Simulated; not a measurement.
# The cost of calculations on CH8FNSi2

CH8FNSi2 (SMILES F[SiH2]CN[SiH3]) has 13 atoms, and is taken here as neutral and with spin multiplicity 1. A run at the r²SCAN-D4/def2-SVP level (118 basis functions) finished in 3.0 s, on 2 threads of an Intel Xeon at 2.7 GHz. Every run below took under ten seconds.

Neighbour distances include: Si–F 1.61 Å, Si–N 1.72 Å, Si–C 1.90 Å, C–N 1.45 Å. Single points, run with an electronic-structure code. Hardware for each run: 2 threads of an Intel Xeon at 2.7 GHz.
- r²SCAN-D4 (def2-SVP, 118 functions; no search from other starts): 3.0 s; energy −776.06415 hartree
- HF (STO-3G, 41 functions): 0.41 s; energy −765.07900 hartree

No cost ratio is given, since the runs differ in settings.

The r²SCAN-D4/def2-SVP run was launched with `dft run input.yaml --threads 2 --pin off --max-ram 4350MiB --events-out events.jsonl --progress --plain --runs-dir runs`.

Times are wall-clock times, each measured once on a host shared with other jobs, which makes it rough. The program was a development build of December 2026, and later builds may differ in speed. Unless noted, its times include a search for a lower state from other starts. The results hold for the settings shown, and need not be converged.
